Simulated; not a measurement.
# CH4BSe: results and run times by method

CH4BSe has 7 atoms, and is taken here with a charge of +1 and with spin multiplicity 1. A run at the CCSD(T)/def2-TZVPP level (166 basis functions) needed 21 s, on 2 threads of an Intel Xeon.

Neighbour distances: C–Se 1.76 Å, B–Se 2.03 Å, C–H 1.09 Å, B–H 1.18 Å. Single points, run with an electronic-structure code. Settings: def2-TZVPP (166 functions). Each run used 2 threads of an Intel Xeon.
- PBE-D4: 1.7 s; energy −2466.13248 hartree
- r²SCAN-D4: 3.3 s; energy −2466.53459 hartree
- B3LYP-D4: 2.1 s; energy −2466.64339 hartree
- PBE0-D4: 2.2 s; energy −2466.21988 hartree, HOMO–LUMO gap 5.24 eV
- ωB97M-V: 6.0 s; energy −2466.41440 hartree
- CCSD(T) (11 frozen orbitals): 21 s; energy −2465.00322 hartree, correlation energy −0.56853 hartree

On like hardware and at like settings, r²SCAN-D4 took about 1.9 times as long as PBE-D4, ωB97M-V about 3.5 times and CCSD(T) about 12 times.

The CCSD(T) run was launched with `dft run in.yaml --threads 2 --pin off --events-out ev --progress --plain --max-ram 4352MiB`.

Each time is the wall time of a single run on a host shared with other jobs, which makes it rough. The times of the program are those of a development build of December 2026. Unless noted, its times include a search for a lower state from other starts. The results hold for the settings shown, and need not be converged.
